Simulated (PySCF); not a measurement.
# LaN6H18: results and run times by method

LaN6H18 has 25 atoms, and is taken here with a charge of +3 and with spin multiplicity 1. A run at the B3LYP level (206 basis functions) finished in 28 s in PySCF, on 4 threads of an Arm Neoverse N1, building on an earlier run. Every run below took under a minute.

Neighbour distances: La–N 2.71 Å, N–H 1.03 Å. Single points with forces, computed with PySCF 2.14.0. Settings: La def2-SVP with ECP46, N def2-SVP, H def2-SVP (206 functions); density fitting; started from an earlier run. Hardware for each run: 4 threads of an Arm Neoverse N1.

| Method | Energy (hartree) | HOMO–LUMO gap (eV) | Wall time |
| --- | --- | --- | --- |
| revPBE | −369.86541 | 5.61 | 26 s |
| TPSS | −369.97783 | 5.88 | 41 s |
| B3LYP | −369.95308 | 7.45 | 28 s |
| PBE0 | −369.53834 | 7.98 | 28 s |

No ratio to revPBE is drawn for TPSS, B3LYP or PBE0, because of a start from an earlier run.

The B3LYP run was launched with `OMP_NUM_THREADS=4 python run.py`.

Each time is the wall time of a single run on a host shared with other jobs, which makes it rough. The results hold for the settings shown, and need not be converged.
